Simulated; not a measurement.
CH5AlMg at 6 levels of theory: results, times and hardware

CH5AlMg (SMILES [CH3][Mg][AlH2]) has 8 atoms, and is taken here as neutral and with spin multiplicity 1. A run at the CCSD(T)/def2-TZVPP level (175 basis functions) took 39 s, on 2 threads of an Arm Neoverse V1. Every run below took under a minute.

Neighbour distances: Mg–Al 2.74 Å, Mg–C 2.09 Å, Al–H 1.60 Å, C–H 1.10 Å. Single points, computed with an electronic-structure code. Settings: def2-TZVPP (175 functions). Each run used 2 threads of an Arm Neoverse V1.

Method     Energy (hartree)  Correlation energy (hartree)  HOMO–LUMO gap (eV)  Wall time  Notes
PBE-D4     −483.28023        –                             –                   1.7 s
r²SCAN-D4  −483.51853        –                             –                   3.9 s
B3LYP-D4   −483.66442        –                             –                   2.2 s
PBE0-D4    −483.33217        –                             3.86                2.2 s
ωB97M-V    −483.53567        –                             –                   8.5 s
CCSD(T)    −482.81483        −0.52271                      –                   39 s       7 frozen orbitals

With matching settings and hardware, r²SCAN-D4 took about 2.3 times as long as PBE-D4, ωB97M-V about 5.0 times and CCSD(T) about 23 times.

The CCSD(T) run was launched with:
    dft run in.yaml --threads 2 --pin off --events-out ev --progress --plain --max-ram 4352MiB

Times are wall-clock times, each measured once on a host shared with other jobs, which makes it rough. The times of the program are those of a development build of December 2026. Unless noted, its times include a search for a lower state from other starts. The results hold for the settings shown, and need not be converged.
